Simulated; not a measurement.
# Timings for La3Hf2O3: PBE and r²SCAN

The system is a crystal of composition La3Hf2O3. A run at the r²SCAN level (8 atoms, 12×12×2 k mesh) finished in 2.5 min, on 1 thread of an Intel Xeon at 2.5 GHz (Skylake/Cascade Lake). Every run below took under five minutes.

Cell: 8 atoms, space group P3m1, edges of 3.475, 3.475 and 14.478 Å, angles of 90°, 90° and 120°, 18.93 Å³ per atom. Single points with forces and stress, computed with an electronic-structure code. Settings: no spin polarisation. Hardware for each run: 1 thread of an Intel Xeon at 2.5 GHz (Skylake/Cascade Lake).
- PBE (plane waves to 420 eV with PAW; 6×6×2 mesh): 27 s; no gap, pressure −0.1 GPa, largest force 0.086 eV/Å
- r²SCAN (plane waves to 500 eV with PAW; 12×12×2 mesh): 2.5 min; no gap, pressure −1.2 GPa, largest force 0.132 eV/Å

No ratio is drawn from the two times, since the runs differ in settings.

The r²SCAN run was launched with `dft run input.yaml --threads 1 --pin off --max-ram 2560MiB --backend cpu --events-out ev --progress --plain --runs-dir out`.

Each time is the wall time of a single run on a host shared with other jobs, which makes it rough. The program was a development build of December 2026, and later builds may differ in speed. The results hold for the settings shown, and need not be converged.
